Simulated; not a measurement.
# The cost of calculations on CH5LiN

CH5LiN has 8 atoms, and is taken here with a charge of +1 and with spin multiplicity 1. A run at the CCSD(T)/def2-TZVPPD level (181 basis functions) finished in 22 s, on 2 threads of an Intel Xeon Platinum 8375C (Ice Lake).

Neighbour distances include: C–N 1.42 Å, Li–C 2.10 Å, N–H 1.01 Å, C–H 1.11 to 1.12 Å. Single points, run with an electronic-structure code. Each run used 2 threads of an Intel Xeon Platinum 8375C (Ice Lake).

| Method | Basis | Energy (hartree) | Correlation energy (hartree) | HOMO–LUMO gap (eV) | Wall time | Notes |
| --- | --- | --- | --- | --- | --- | --- |
| BLYP-D4 | def2-TZVPPD (181 functions) | −103.15736 | – | – | 2.0 s |  |
| PBE-D4 | def2-TZVPPD (181 functions) | −103.04963 | – | – | 1.7 s |  |
| B97M-V | def2-TZVPPD (181 functions) | −103.21488 | – | – | 6.5 s |  |
| r²SCAN-D4 | def2-TZVPPD (181 functions) | −103.13728 | – | – | 2.5 s |  |
| HF | STO-3G (20 functions) | −101.18123 | – | – | 0.10 s |  |
| B3LYP-D4 | def2-TZVPPD (181 functions) | −103.21570 | – | – | 2.3 s |  |
| HSE06-D4 | def2-TZVPPD (181 functions) | −103.05982 | – | – | 2.6 s |  |
| PBE0-D4 | def2-TZVPPD (181 functions) | −103.06647 | – | 5.88 | 2.4 s |  |
| B2PLYP | def2-TZVPPD (181 functions) | −103.10887 | – | – | 4.5 s | 2 frozen orbitals |
| MP2 | def2-QZVPPD (326 functions) | −102.97726 | −0.46256 | – | 11 s | 2 frozen orbitals |
| CCSD(T) | def2-TZVPPD (181 functions) | −102.99006 | −0.48024 | – | 22 s | 2 frozen orbitals |

At the same numerical settings on the same kind of machine, PBE0-D4/def2-TZVPPD took about 1.4 times as long as PBE-D4/def2-TZVPPD, B2PLYP/def2-TZVPPD about 2.7 times and CCSD(T)/def2-TZVPPD about 13 times. No ratio to PBE-D4/def2-TZVPPD is drawn for MP2/def2-QZVPPD, since the runs differ in settings.

The CCSD(T)/def2-TZVPPD run was launched with `dft run in.yaml --threads 2 --pin off --events-out ev --progress --plain --max-ram 5222MiB`.

Each time is the wall time of a single run on a host shared with other jobs, which makes it rough. The times of the program are those of a development build of December 2026. Unless noted, its times include a search for a lower state from other starts. Results belong to these settings; their convergence is not shown here.
